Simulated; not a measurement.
# What HF and r²SCAN cost for BGeSiH4

BGeSiH4 (SMILES [BH2][Ge]=[SiH2]) has 7 atoms, and is taken here as neutral and with spin multiplicity 2. A run at the r²SCAN-D4/def2-SVP level (84 basis functions) took 3.9 s, on 1 thread of an Intel Xeon Platinum 8375C (Ice Lake). Every run below took under ten seconds.

Neighbour distances: Ge–Si 2.28 Å, B–Ge 2.04 Å, Si–H 1.48 Å, B–H 1.18 Å. Single points, run with an electronic-structure code. Settings: unrestricted. Each run used 1 thread of an Intel Xeon Platinum 8375C (Ice Lake).
- r²SCAN-D4 (def2-SVP, 84 functions; no search from other starts): 3.9 s; energy −2393.22657 hartree
- HF (STO-3G, 36 functions): 0.81 s; energy −2363.92944 hartree

No cost ratio is given, since the runs differ in settings.

The r²SCAN-D4/def2-SVP run was launched with `dft run input.yaml --threads 1 --pin off --max-ram 2610MiB --events-out events.jsonl --progress --plain --runs-dir runs`.

Times are wall-clock times, each measured once on a shared host, where other jobs can slow it. The times of the program are those of a development build of December 2026. Unless noted, its times include a search for a lower state from other starts. The results hold for the settings shown, and need not be converged.
